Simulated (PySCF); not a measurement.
# How long does PBE0 take for C6H12O2?

C6H12O2 (SMILES COC1(OC)CC1C) has 20 atoms, and is taken here as neutral and with spin multiplicity 1. An NMR calculation at the PBE0/pcSseg-1 level (196 basis functions) needed 1.8 min in PySCF, on 1 thread of an Intel Xeon at 2.5 GHz. Every run below took under five minutes.

Neighbour distances: C–O 1.39 to 1.42 Å, C–C 1.50 to 1.51 Å, C–H 1.08 to 1.09 Å. NMR calculations, run with PySCF 2.14.0 (with in-house routines). Settings: density fitting.

| Method | Basis | Mean C shielding (ppm) | Mean H shielding (ppm) | HOMO–LUMO gap (eV) | Wall time | Hardware | Notes |
| --- | --- | --- | --- | --- | --- | --- | --- |
| CAM-B3LYP | pcseg-1 (172 functions) | 150.6 | 29.61 | 10.98 | 37 s | 1 thread, Intel Xeon Platinum 8488C (Sapphire Rapids) |  |
| PBE0 | pcSseg-1 (196 functions) | 142.8 | 29.48 | 8.76 | 1.8 min | 1 thread, Intel Xeon at 2.5 GHz | also fields on a grid |

No ratio is drawn from the two times, since the runs differ in hardware and settings.

Times are wall-clock times, each measured once on a shared host, where other jobs can slow it. Results belong to these settings; their convergence is not shown here.
